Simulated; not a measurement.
# What revPBE and r²SCAN cost for In3

In3 has 3 atoms, and is taken here as neutral and with spin multiplicity 4, which need not be its ground state. A geometry optimisation at the r²SCAN-D4/def2-SVP level (78 basis functions) finished in 34 s, on 2 threads of an Intel Xeon Platinum 8259CL (Cascade Lake). Every run below took under a minute.

Neighbour distances at the start: In–In 2.90 to 3.20 Å. Geometry optimisation, run with an electronic-structure code. Settings: def2-SVP (78 functions); unrestricted; no search from other starts; core potential. r²SCAN-D4 took 34 s on 2 threads of an Intel Xeon Platinum 8259CL (Cascade Lake). Result: energy −570.64089 hartree, dipole 0.63 D.

The geometry is the same as at the start above. Single point with forces, computed with an electronic-structure code. Settings: def2-TZVP (150 functions); unrestricted; no search from other starts; core potential. revPBE took 4.9 s on 2 threads of an Intel Xeon Platinum 8259CL (Cascade Lake). Result: energy −570.60641 hartree, dipole 0.28 D.

The r²SCAN-D4/def2-SVP run was launched with `dft run in.yaml --threads 2 --pin off --events-out ev --progress --plain --max-ram 4352MiB`.

Each time is the wall time of a single run on a shared host, where other jobs can slow it. The times of the program are those of a development build of December 2026. Results belong to these settings; their convergence is not shown here.
